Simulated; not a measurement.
# What r²SCAN and CCSD(T) cost for C2HOS

C2HOS (SMILES [O-]C#CS) has 5 atoms, and is taken here with a charge of −1 and with spin multiplicity 1. A run at the CCSD(T)/def2-SVPD level (98 basis functions) finished in 10 s, on 1 thread of an Intel Xeon 6975P-C (Granite Rapids). Every run below took under a minute.

Neighbour distances: C–S 1.75 Å, C–O 1.23 Å, C–C 1.28 Å, S–H 1.38 Å. Single points, run with an electronic-structure code. Hardware for each run: 1 thread of an Intel Xeon 6975P-C (Granite Rapids).

| Method | Basis | Energy (hartree) | Correlation energy (hartree) | HOMO–LUMO gap (eV) | Wall time | Notes |
| --- | --- | --- | --- | --- | --- | --- |
| PBE0 | def2-TZVPD (169 functions) | −549.97228 | – | 3.38 | 3.6 s | also forces |
| MP2 | def2-TZVPPD (182 functions) | −549.46273 | −0.73203 | – | 4.8 s | 8 frozen orbitals |
| CCSD(T) | def2-SVPD (98 functions) | −549.07851 | −0.65392 | – | 10 s | 8 frozen orbitals |

No ratio to PBE0/def2-TZVPD is drawn for MP2/def2-TZVPPD or CCSD(T)/def2-SVPD, since the runs differ in settings.

Another geometry was used too. Neighbour distances: C–S 1.73 Å, C–O 1.22 Å, C–C 1.24 Å, S–H 1.35 Å. Single point, computed with an electronic-structure code. Settings: def2-SVPD (98 functions); no search from other starts. r²SCAN-D4 took 1.1 s on 1 thread of an Intel Xeon 6975P-C (Granite Rapids). Result: energy −549.87198 hartree.

The CCSD(T)/def2-SVPD run was launched with `dft run input.yaml --threads 1 --pin off --max-ram 2610MiB --events-out events.jsonl --progress --plain --runs-dir runs`.

Each time is the wall time of a single run on a shared host, where other jobs can slow it. The program was a development build of December 2026, and later builds may differ in speed. Unless noted, its times include a search for a lower state from other starts. Results belong to these settings; their convergence is not shown here.
